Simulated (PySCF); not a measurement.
# C2H9FN2Si at 2 levels of theory: results, times and hardware

C2H9FN2Si (SMILES CCN[SiH](N)F) has 15 atoms, and is taken here as neutral and with spin multiplicity 1. A TDDFT calculation at the PBE0/def2-SVPD level (199 basis functions) needed 25 s in PySCF, on 1 thread of an Arm Neoverse V1. Every run below took under a minute.

Neighbour distances include: Si–F 1.62 Å, Si–N 1.71 Å, C–N 1.45 Å, C–C 1.52 Å. TDDFT calculations with polarisability, computed with PySCF 2.14.0 (with in-house routines). Settings: def2-SVPD (199 functions); density fitting. Each one ran with 1 thread of an Arm Neoverse V1.

| Method | Lowest singlet excitation (eV) | HOMO–LUMO gap (eV) | Wall time | Notes |
| --- | --- | --- | --- | --- |
| PBE0 | 6.42 | 7.66 | 25 s | 6 singlets and 2 triplets |
| ωB97X-D | 6.79 | 11.19 | 31 s | 6 singlets and 5 triplets |

No ratio is drawn from the two times, since the runs differ in settings.

Times are wall-clock times, each measured once on a shared host, where other jobs can slow it. Results belong to these settings; their convergence is not shown here.
